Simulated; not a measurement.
Timings for Ga10As10H28: PBE, PBE0 and more

Ga10As10H28 has 48 atoms, and is taken here as neutral and with spin multiplicity 1. A run at the PBE0-D4/def2-TZVP level (1128 basis functions) finished in 17 s, on one NVIDIA H100 GPU and 11 threads of an AMD EPYC 7R13 (Zen 3), building on an earlier run. Every run below took under a minute.

Neighbour distances: Ga–As 2.43 to 2.52 Å, As–H 1.51 Å, Ga–H 1.56 to 1.57 Å. Single points with forces, computed with an electronic-structure code. Settings: no search from other starts. Hardware for each run: one NVIDIA H100 GPU and 11 threads of an AMD EPYC 7R13 (Zen 3).

Method             Basis                       Energy (hartree)  HOMO–LUMO gap (eV)  Dipole (D)  Wall time  Notes
PBE-D4             def2-TZVP (1128 functions)  −41618.42591      3.76                5.47        7.5 s      density fitting; started from an earlier run
r²SCAN-D3(BJ)-ATM  STO-3G (388 functions)      −41147.68642      –                   8.61        5.5 s
PBE0-D4            def2-TZVP (1128 functions)  −41619.51613      5.40                5.86        17 s       density fitting; started from an earlier run

No ratio to PBE-D4/def2-TZVP is drawn for r²SCAN-D3(BJ)-ATM/STO-3G or PBE0-D4/def2-TZVP, because of different settings or a start from an earlier run.

The PBE0-D4/def2-TZVP run was launched with:
    dft run in.yaml --threads 11 --pin off --events-out ev --progress --plain --max-ram 110592MiB --backend cuda --devices 0, --max-vram 75GiB

Each time is the wall time of a single run on a host shared with other jobs, which makes it rough. The program was a development build of December 2026, and later builds may differ in speed. Results belong to these settings; their convergence is not shown here.
